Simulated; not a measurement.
# C2H3AuOS: results and run times by method

C2H3AuOS has 8 atoms, and is taken here as neutral and with spin multiplicity 1. A run at the CCSD(T)/def2-TZVP level (188 basis functions) finished in 3.3 min, on 2 threads of an AMD EPYC 7R43 (Zen 3), building on an earlier run.

Neighbour distances include: Au–S 2.29 Å, Au–C 1.93 Å, C–S 1.84 Å, C–O 1.15 Å. Single points, computed with an electronic-structure code. Settings: def2-TZVP (188 functions); core potential. Hardware for each run: 2 threads of an AMD EPYC 7R43 (Zen 3).

| Method | Energy (hartree) | Correlation energy (hartree) | HOMO–LUMO gap (eV) | Wall time | Notes |
| --- | --- | --- | --- | --- | --- |
| PBE-D4 | −687.00291 | – | 2.16 | 3.1 s | no search from other starts; started from an earlier run |
| revPBE-D4 | −687.29312 | – | 2.18 | 3.2 s | no search from other starts; started from an earlier run |
| B97M-V | −687.15566 | – | 2.51 | 12 s | no search from other starts; started from an earlier run |
| r²SCAN-D4 | −687.25178 | – | 2.47 | 6.5 s | no search from other starts; started from an earlier run |
| HF | −684.77789 | – | 9.35 | 2.7 s | no search from other starts; started from an earlier run |
| B3LYP-D4 | −687.37370 | – | 3.51 | 4.5 s | no search from other starts; started from an earlier run |
| HSE06-D4 | −686.96496 | – | 3.18 | 5.0 s | no search from other starts; started from an earlier run |
| r²SCANh-D4 | −687.21220 | – | 3.13 | 7.5 s | no search from other starts; started from an earlier run |
| B2PLYP | −686.85781 | – | – | 8.5 s | 8 frozen orbitals; no search from other starts; started from an earlier run |
| MP2 | −685.82729 | −1.04939 | – | 3.9 s | 12 frozen orbitals |
| RPA@PBE | −686.41215 | −1.71340 | – | 7.5 s | 8 frozen orbitals; no search from other starts; started from an earlier run |
| CCSD(T) | −685.98219 | −1.20429 | – | 3.3 min | 8 frozen orbitals; no search from other starts; started from an earlier run |

No ratio to PBE-D4 is drawn for the higher levels, because of different settings or a start from an earlier run.

The CCSD(T) run was launched with `dft run in.yaml --threads 2 --pin off --events-out ev --progress --plain --max-ram 4352MiB`.

Times are wall-clock times, each measured once on a shared host, where other jobs can slow it. The program was a development build of December 2026, and later builds may differ in speed. Unless noted, its times include a search for a lower state from other starts. Results belong to these settings; their convergence is not shown here.
